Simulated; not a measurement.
What HF and r²SCAN cost for CH3CuF3OP

CH3CuF3OP has 10 atoms, and is taken here as neutral and with spin multiplicity 1. A run at the r²SCAN-D4/def2-SVP level (134 basis functions) needed 4.2 s, on 2 threads of an AMD EPYC 7R43 (Zen 3). Every run below took under ten seconds.

Neighbour distances: Cu–P 2.20 Å, Cu–C 1.88 Å, P–F 1.58 to 1.59 Å, C–O 1.18 Å. No bond of normal length joins CCuF3OP, H, H and H, which come within 0.78 Å. Single points, computed with an electronic-structure code. Each run used 2 threads of an AMD EPYC 7R43 (Zen 3).

Method     Basis                     Energy (hartree)  HOMO–LUMO gap (eV)  Wall time  Notes
r²SCAN-D4  def2-SVP (134 functions)  −2395.55949       0.70                4.2 s      no search from other starts
HF         STO-3G (55 functions)     −2363.99914       –                   5.7 s

No cost ratio is given, since the runs differ in settings.

The r²SCAN-D4/def2-SVP run was launched with:
    dft run input.yaml --threads 2 --pin off --max-ram 6090MiB --events-out events.jsonl --progress --plain --runs-dir runs

Times are wall-clock times, each measured once on a shared host, where other jobs can slow it. The times of the program are those of a development build of December 2026. Unless noted, its times include a search for a lower state from other starts. The results hold for the settings shown, and need not be converged.
